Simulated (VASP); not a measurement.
# How long does r²SCAN take for MgSn?

The system is a crystal of composition MgSn. A run at the r²SCAN level (2 atoms, 14×14×14 k mesh) took 2.0 min in VASP, with 1 MPI rank on an Intel Xeon Platinum 8375C (Ice Lake). Every run below took under five minutes.

Cell: 2 atoms, space group Fm-3m, edges of 4.238 Å, angles of 60°, 26.91 Å³ per atom. Single points, computed with VASP 6.6.1. Settings: no spin polarisation.

| Method | Basis | k mesh | Gap (eV) | Pressure (GPa) | Wall time | Hardware | Notes |
| --- | --- | --- | --- | --- | --- | --- | --- |
| LDA | PAW (Mg, Sn_d), 600 eV | 6×6×6 | none | −3.1 | 24 s | 1 MPI rank, AMD EPYC 7R13 (Zen 3) |  |
| PBE | PAW (Mg, Sn_d), 520 eV | 8×8×8 | none | −0.1 | 12 s | 1 MPI rank, AMD EPYC 9R45 (Zen 5) | also fields on a grid |
| r²SCAN | PAW (Mg, Sn_d), 520 eV | 14×14×14 | none | −1.1 | 2.0 min | 1 MPI rank, Intel Xeon Platinum 8375C (Ice Lake) | also fields on a grid |

No ratio to PBE is drawn for r²SCAN, since the runs differ in hardware and settings. The time of r²SCAN includes a first step with PBE, which took 21 s. A busy host probably lengthened the run of LDA.

Each step of the r²SCAN run was launched with `mpirun -np 1 vasp_std > vasp.out`.

Times are wall-clock times, each measured once on a host shared with other jobs, which makes it rough. Results belong to these settings; their convergence is not shown here.
